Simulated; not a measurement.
# What PBE and r²SCAN cost for K4CaAs2

The system is a crystal of composition K4CaAs2. A run at the r²SCAN level (7 atoms, 8×8×4 k mesh) needed 55 s, on 1 thread of an Intel Xeon 6975P-C (Granite Rapids). Every run below took under five minutes.

Cell: 7 atoms, space group C2/m, edges of 6.655, 6.655 and 9.643 Å, angles of 109.7°, 109.7° and 41.3°, 37.57 Å³ per atom. Single points with forces and stress, computed with an electronic-structure code. Settings: an 8×8×4 k mesh; no spin polarisation. Each one ran with 1 thread of an Intel Xeon 6975P-C (Granite Rapids).
- PBE (plane waves to 420 eV with PAW; also bands on a path, DOS, Bader charges, populations and fields on a grid): 2.1 min; no gap, pressure 0.0 GPa, largest force 0.006 eV/Å
- r²SCAN (plane waves to 500 eV with PAW): 55 s; no gap, pressure −0.4 GPa, largest force 0.063 eV/Å

No ratio is drawn from the two times, since the runs differ in settings.

The r²SCAN run was launched with `dft run input.yaml --threads 1 --pin off --max-ram 2560MiB --backend cpu --events-out ev --progress --plain --runs-dir out`.

Each time is the wall time of a single run on a host shared with other jobs, which makes it rough. The times of the program are those of a development build of December 2026. Results belong to these settings; their convergence is not shown here.
